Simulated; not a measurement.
The cost of calculations on CH6GeO2Si

CH6GeO2Si (SMILES C1O[SiH2][GeH2][O]1) has 11 atoms, and is taken here as neutral and with spin multiplicity 1. A run at the CCSD(T)/def2-TZVPP level (267 basis functions) took 4.4 min, on 4 threads of an Arm Neoverse V2. Every run below took under five minutes.

Neighbour distances include: Ge–Si 2.37 Å, Ge–O 1.81 Å, Si–O 1.65 Å, C–O 1.39 to 1.42 Å. Single points, run with an electronic-structure code. Hardware for each run: 4 threads of an Arm Neoverse V2.

Method     Basis                       Energy (hartree)  Correlation energy (hartree)  HOMO–LUMO gap (eV)  Dipole (D)  Wall time  Notes
PBE-D4     def2-TZVPP (267 functions)  −2558.11644       –                             4.93                1.26        2.8 s      also forces
r²SCAN-D4  def2-TZVPP (267 functions)  −2558.65977       –                             5.52                1.33        5.5 s      also forces
B3LYP-D4   def2-TZVPP (267 functions)  −2558.87416       –                             6.81                1.48        5.5 s      also forces
PBE0-D4    def2-TZVPP (267 functions)  −2558.20353       –                             7.24                –           3.5 s
ωB97X-V    def2-TZVPP (267 functions)  −2558.49379       –                             11.66               –           9.0 s
B2PLYP     def2-TZVPP (267 functions)  −2558.16580       –                             –                   –           6.5 s      17 frozen orbitals
MP2        def2-QZVPP (510 functions)  −2556.91382       −1.33226                      –                   –           26 s       17 frozen orbitals
CCSD(T)    def2-TZVPP (267 functions)  −2556.60399       −1.08269                      –                   –           4.4 min    17 frozen orbitals

With matching settings and hardware, r²SCAN-D4/def2-TZVPP took about 2.0 times as long as PBE-D4/def2-TZVPP, and B3LYP-D4/def2-TZVPP about 2.0 times. No ratio to PBE-D4/def2-TZVPP is drawn for the other higher levels, since the runs differ in settings.

The CCSD(T)/def2-TZVPP run was launched with:
    dft run in.yaml --threads 4 --pin off --events-out ev --progress --plain --max-ram 10444MiB

Times are wall-clock times, each measured once on a shared host, where other jobs can slow it. The program was a development build of December 2026, and later builds may differ in speed. Unless noted, its times include a search for a lower state from other starts. Results belong to these settings; their convergence is not shown here.
